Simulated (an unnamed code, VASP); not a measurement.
How long does B3LYP take for LaAlO3?

The system is a crystal of composition LaAlO3. A run at the B3LYP level (10 atoms, 4×4×4 k mesh) took 12 s in the unnamed code, on 8 threads of an Arm Neoverse V1.

Cell: 10 atoms, space group R-3c, edges of 5.395 Å, angles of 60.2°, 11.16 Å³ per atom. Single points, computed with the unnamed code. Settings: no spin polarisation.

Method  Basis                         k mesh  Gap (eV)  Wall time  Hardware                                            Notes
PBE     PAW (an earlier set), 420 eV  4×4×4   4.04      7.7 s      8 threads, Arm Neoverse V1                          also bands on a path
r²SCAN  PAW (an earlier set), 500 eV  6×6×6   4.56      18 s       8 threads, Arm Neoverse V1                          also bands on a path
B3LYP   PAW (an earlier set), 420 eV  4×4×4   5.99      12 s       8 threads, Arm Neoverse V1
HSE06   PAW (an earlier set), 420 eV  4×4×4   5.53      22 s       8 threads, Arm Neoverse V1
HSE06   PAW (an earlier set), 420 eV  4×4×4   5.80      4.7 min    1 × NVIDIA H100 + 4 threads, AMD EPYC 7R13 (Zen 3)  also bands on a path
PBE0    PAW (an earlier set), 420 eV  4×4×4   6.26      12 s       8 threads, Arm Neoverse V1

No ratio to PBE is drawn for the higher levels, since the runs differ in hardware or settings. The gap is 1.95 eV wider with B3LYP than with PBE.

Starting cell: 10 atoms, space group R-3c, edges of 5.386 Å, angles of 60°, 11.05 Å³ per atom. Relaxations of cell and atoms, run with VASP 6.6.1. Settings: plane waves to 600 eV with PAW (Al, La, O); a 6×6×6 k mesh; no spin polarisation. Hardware for each run: 2 MPI ranks on an Intel Xeon 6975P-C (Granite Rapids).

Method  Relaxed volume (Å³/atom)  Gap (eV)
PBE     11.13                     4.04
r²SCAN  10.86                     4.40

The cell relaxes to 10.86 Å³ per atom with r²SCAN, against 11.13 with PBE.

The B3LYP run was launched with:
    dft run input.yaml --threads 8 --pin off --max-ram 18841MiB --backend cpu --events-out ev --progress --plain --runs-dir out

Each time is the wall time of a single run on a shared host, where other jobs can slow it. Other jobs may have used the GPU too. The times of the unnamed code are those of a development build of December 2026. Gaps are read on the k mesh, which can miss the band edges. The results hold for the settings shown, and need not be converged.
